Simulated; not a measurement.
BGePH4F: results and run times by method

BGePH4F (SMILES B[PH].[F][GeH]) has 8 atoms, and is taken here as neutral and with spin multiplicity 2. A run at the r²SCAN-D4/def2-SVP level (98 basis functions) took 4.2 s, on 2 threads of an Intel Xeon Platinum 8259CL (Cascade Lake). Every run below took under ten seconds.

Neighbour distances include: Ge–F 1.81 Å, B–P 1.85 Å, Ge–H 1.69 Å, P–H 1.40 Å. No bond of normal length joins BPH3 and GeHF, which come within 2.50 Å. Single points, computed with an electronic-structure code. Settings: unrestricted. Each one ran with 2 threads of an Intel Xeon Platinum 8259CL (Cascade Lake).

Method     Basis                    Energy (hartree)  Wall time  Notes
r²SCAN-D4  def2-SVP (98 functions)  −2544.81589       4.2 s      no search from other starts
HF         STO-3G (41 functions)    −2513.27779       1.4 s

No cost ratio is given, since the runs differ in settings.

The r²SCAN-D4/def2-SVP run was launched with:
    dft run input.yaml --threads 2 --pin off --max-ram 4350MiB --events-out events.jsonl --progress --plain --runs-dir runs

Each time is the wall time of a single run on a shared host, where other jobs can slow it. The times of the program are those of a development build of December 2026. Unless noted, its times include a search for a lower state from other starts. Results belong to these settings; their convergence is not shown here.
